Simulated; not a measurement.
# What HF and r²SCAN cost for MgSiPH4F

MgSiPH4F has 8 atoms, and is taken here as neutral and with spin multiplicity 1. A run at the r²SCAN-D4/def2-SVP level (88 basis functions) needed 1.9 s, on 2 threads of an Arm Neoverse V1. Every run below took under ten seconds.

Neighbour distances include: Si–P 2.29 Å, Mg–Si 2.53 Å, P–F 1.75 Å, Mg–F 2.23 Å. Single points, run with an electronic-structure code. Each one ran with 2 threads of an Arm Neoverse V1.

| Method | Basis | Energy (hartree) | Wall time | Notes |
| --- | --- | --- | --- | --- |
| r²SCAN-D4 | def2-SVP (88 functions) | −932.70111 | 1.9 s | no search from other starts |
| HF | STO-3G (36 functions) | −919.98793 | 0.14 s |  |

No ratio is drawn from the two times, since the runs differ in settings.

The r²SCAN-D4/def2-SVP run was launched with `dft run input.yaml --threads 2 --pin off --max-ram 4350MiB --events-out events.jsonl --progress --plain --runs-dir runs`.

Times are wall-clock times, each measured once on a shared host, where other jobs can slow it. The program was a development build of December 2026, and later builds may differ in speed. Unless noted, its times include a search for a lower state from other starts. The results hold for the settings shown, and need not be converged.
